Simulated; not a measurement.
# Timings for Si2Te3: PBE, CCSD(T) and more

Si2Te3 has 5 atoms, and is taken here with a charge of +1 and with spin multiplicity 2. A run at the CCSD(T)/def2-SVP level (114 basis functions) finished in 61 s, on 4 threads of an Arm Neoverse V2, building on an earlier run.

Neighbour distances: Si–Te 2.32 to 2.58 Å. Single points, run with an electronic-structure code. Settings: unrestricted; no search from other starts; core potential. Each one ran with 4 threads of an Arm Neoverse V2.
- PBE-D4 (def2-TZVP, 224 functions; started from an earlier run): 18 s; energy −1382.61410 hartree
- r²SCAN-D4 (def2-TZVP, 224 functions; started from an earlier run): 22 s; energy −1383.16264 hartree
- PBE0-D4 (def2-TZVP, 224 functions): 19 s; energy −1382.70291 hartree
- CCSD(T) (def2-SVP, 114 functions; 22 frozen orbitals; started from an earlier run): 61 s; energy −1379.02831 hartree, correlation energy −0.54292 hartree

No ratio to PBE-D4/def2-TZVP is drawn for r²SCAN-D4/def2-TZVP, PBE0-D4/def2-TZVP or CCSD(T)/def2-SVP, because of different settings or a start from an earlier run.

The CCSD(T)/def2-SVP run was launched with `dft run in.yaml --threads 4 --pin off --events-out ev --progress --plain --max-ram 4787MiB`.

Each time is the wall time of a single run on a shared host, where other jobs can slow it. The program was a development build of December 2026, and later builds may differ in speed. The results hold for the settings shown, and need not be converged.
